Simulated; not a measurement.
# C4H2F4 at 2 levels of theory: results, times and hardware

C4H2F4 (SMILES FCC#CC(F)(F)F) has 10 atoms, and is taken here as neutral and with spin multiplicity 3, which need not be its ground state. A run at the HSE06-D4/x2c-TZVPPall level (276 basis functions) took 33 s, on 4 threads of an Intel Xeon 6975P-C (Granite Rapids). Every run below took under a minute.

Neighbour distances: C–F 1.33 to 1.38 Å, C–C 1.20 to 1.46 Å, C–H 1.09 Å. Single point, computed with an electronic-structure code. Settings: x2c-TZVPPall (276 functions); unrestricted. HSE06-D4 took 33 s on 4 threads of an Intel Xeon 6975P-C (Granite Rapids). Result: energy −552.80161 hartree.

Another geometry was used too. Neighbour distances: C–F 1.34 to 1.37 Å, C–C 1.20 to 1.46 Å, C–H 1.10 Å. Single point, run with an electronic-structure code. Settings: def2-SVP (122 functions); unrestricted; no search from other starts. r²SCAN-D4 took 7.2 s on 2 threads of an Intel Xeon at 2.7 GHz. Result: energy −552.05225 hartree.

The HSE06-D4/x2c-TZVPPall run was launched with `dft run in.yaml --threads 4 --pin off --events-out ev --progress --plain --max-ram 11315MiB`.

Times are wall-clock times, each measured once on a shared host, where other jobs can slow it. The times of the program are those of a development build of December 2026. Unless noted, its times include a search for a lower state from other starts. Results belong to these settings; their convergence is not shown here.
